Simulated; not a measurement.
# What PBE and CCSD(T) cost for C2H7AlSSi

C2H7AlSSi has 12 atoms, and is taken here as neutral and with spin multiplicity 1. A run at the CCSD(T)/def2-TZVPP level (286 basis functions) took 2.7 min, on 4 threads of an Arm Neoverse V2. Every run below took under five minutes.

Neighbour distances include: Si–S 2.21 Å, Al–S 2.57 Å, Si–C 1.84 Å, Al–C 2.00 Å. Single points, computed with an electronic-structure code. Hardware for each run: 4 threads of an Arm Neoverse V2.

| Method | Basis | Energy (hartree) | Correlation energy (hartree) | HOMO–LUMO gap (eV) | Dipole (D) | Wall time | Notes |
| --- | --- | --- | --- | --- | --- | --- | --- |
| PBE-D4 | def2-TZVPP (286 functions) | −1010.03163 | – | 3.96 | 2.62 | 2.9 s | also forces |
| r²SCAN-D4 | def2-TZVPP (286 functions) | −1010.46728 | – | 4.36 | 2.72 | 6.0 s | also forces |
| B3LYP-D4 | def2-TZVPP (286 functions) | −1010.68228 | – | 5.71 | 2.69 | 6.0 s | also forces |
| PBE0-D4 | def2-TZVPP (286 functions) | −1010.12820 | – | 6.06 | – | 3.6 s |  |
| ωB97X-V | def2-TZVPP (286 functions) | −1010.42666 | – | 10.50 | – | 11 s |  |
| B2PLYP | def2-TZVPP (286 functions) | −1010.15199 | – | – | – | 7.0 s | 17 frozen orbitals |
| MP2 | def2-QZVPP (534 functions) | −1009.04570 | −0.76126 | – | – | 34 s | 17 frozen orbitals |
| CCSD(T) | def2-TZVPP (286 functions) | −1009.06134 | −0.80759 | – | – | 2.7 min | 17 frozen orbitals |

On like hardware and at like settings, r²SCAN-D4/def2-TZVPP took about 2.1 times as long as PBE-D4/def2-TZVPP, and B3LYP-D4/def2-TZVPP about 2.1 times. No ratio to PBE-D4/def2-TZVPP is drawn for the other higher levels, since the runs differ in settings.

The CCSD(T)/def2-TZVPP run was launched with `dft run in.yaml --threads 4 --pin off --events-out ev --progress --plain --max-ram 10444MiB`.

Times are wall-clock times, each measured once on a shared host, where other jobs can slow it. The times of the program are those of a development build of December 2026. Unless noted, its times include a search for a lower state from other starts. Results belong to these settings; their convergence is not shown here.
